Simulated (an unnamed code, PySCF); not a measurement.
# SiH3OF3: results and run times by method

SiH3OF3 (SMILES F[SiH](F)F.O) has 8 atoms, and is taken here as neutral and with spin multiplicity 1. An NMR calculation at the PBE0/pcSseg-2 level (229 basis functions) took 24 s in PySCF, on 1 thread of an Intel Xeon 6975P-C (Granite Rapids).

Neighbour distances: Si–F 1.62 Å, Si–H 1.46 Å, O–H 0.96 Å. No bond of normal length joins SiHF3 and H2O, which come within 2.48 Å. NMR calculation with field gradients, computed with PySCF 2.14.0 (with in-house routines). Settings: pcSseg-2 (229 functions); density fitting. PBE0 took 24 s on 1 thread of an Intel Xeon 6975P-C (Granite Rapids). Result: mean H shielding 28.34 ppm, HOMO–LUMO gap 10.03 eV.

Neighbour distances at the start: Si–F 1.61 to 1.62 Å, Si–H 1.47 Å, O–H 0.98 to 0.99 Å. No bond of normal length joins SiHF3 and H2O, which come within 1.87 Å. Geometry optimisation, computed with the unnamed code. Settings: def2-SVP (89 functions), PBE. Result: energy −665.32736 hartree, dipole 2.95 D.

Each time is the wall time of a single run on a shared host, where other jobs can slow it. The unnamed code was a development build of December 2026. The results hold for the settings shown, and need not be converged.
